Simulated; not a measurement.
# The cost of calculations on C5H7NOSi

C5H7NOSi (SMILES O=C=C1CC=N[SiH2]C1) has 15 atoms, and is taken here as neutral and with spin multiplicity 1. A run at the CCSD(T)/def2-SVP level (151 basis functions) needed 40 s, on 4 threads of an Arm Neoverse V1. Every run below took under a minute.

Neighbour distances include: Si–N 1.76 Å, Si–C 1.90 Å, C–O 1.17 Å, C–N 1.27 Å. Single points, computed with an electronic-structure code. Each run used 4 threads of an Arm Neoverse V1.

| Method | Basis | Energy (hartree) | Correlation energy (hartree) | Wall time | Notes |
| --- | --- | --- | --- | --- | --- |
| MP2 | def2-TZVPP (357 functions) | −613.10352 | −1.33511 | 11 s | 12 frozen orbitals |
| CCSD(T) | def2-SVP (151 functions) | −612.48294 | −1.18921 | 40 s | 12 frozen orbitals |

No cost ratio is given, since the runs differ in settings.

Another geometry was used too. Neighbour distances include: Si–N 1.73 Å, Si–C 1.91 Å, C–O 1.17 Å, C–N 1.25 Å. Single point, computed with an electronic-structure code. Settings: def2-SVP (151 functions); no search from other starts. r²SCAN-D4 took 2.3 s on 4 threads of an Arm Neoverse V1. Result: energy −613.63929 hartree.

The CCSD(T)/def2-SVP run was launched with `dft run input.yaml --threads 4 --pin off --max-ram 7830MiB --events-out events.jsonl --progress --plain --runs-dir runs`.

Each time is the wall time of a single run on a shared host, where other jobs can slow it. The program was a development build of December 2026, and later builds may differ in speed. Unless noted, its times include a search for a lower state from other starts. The results hold for the settings shown, and need not be converged.
